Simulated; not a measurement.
# The cost of calculations on CH5NO

CH5NO (SMILES O.[CH-]=[NH2+]) has 8 atoms, and is taken here as neutral and with spin multiplicity 1. A run at the r²SCAN-D4/def2-SVP level (67 basis functions) finished in 2.5 s, on 2 threads of an Intel Xeon at 2.5 GHz (Skylake/Cascade Lake). Every run below took under ten seconds.

Neighbour distances: C–N 1.29 Å, O–H 0.96 to 0.98 Å, N–H 1.01 to 1.02 Å, C–H 1.11 Å. No bond of normal length joins CH3N and H2O, which come within 1.95 Å. Single points, run with an electronic-structure code. Each one ran with 2 threads of an Intel Xeon at 2.5 GHz (Skylake/Cascade Lake).
- r²SCAN-D4 (def2-SVP, 67 functions; no search from other starts): 2.5 s; energy −170.77510 hartree
- HF (STO-3G, 20 functions): 0.97 s; energy −167.73381 hartree

No cost ratio is given, since the runs differ in settings.

The r²SCAN-D4/def2-SVP run was launched with `dft run input.yaml --threads 2 --pin off --max-ram 4350MiB --events-out events.jsonl --progress --plain --runs-dir runs`.

Times are wall-clock times, each measured once on a shared host, where other jobs can slow it. The times of the program are those of a development build of December 2026. Unless noted, its times include a search for a lower state from other starts. Results belong to these settings; their convergence is not shown here.
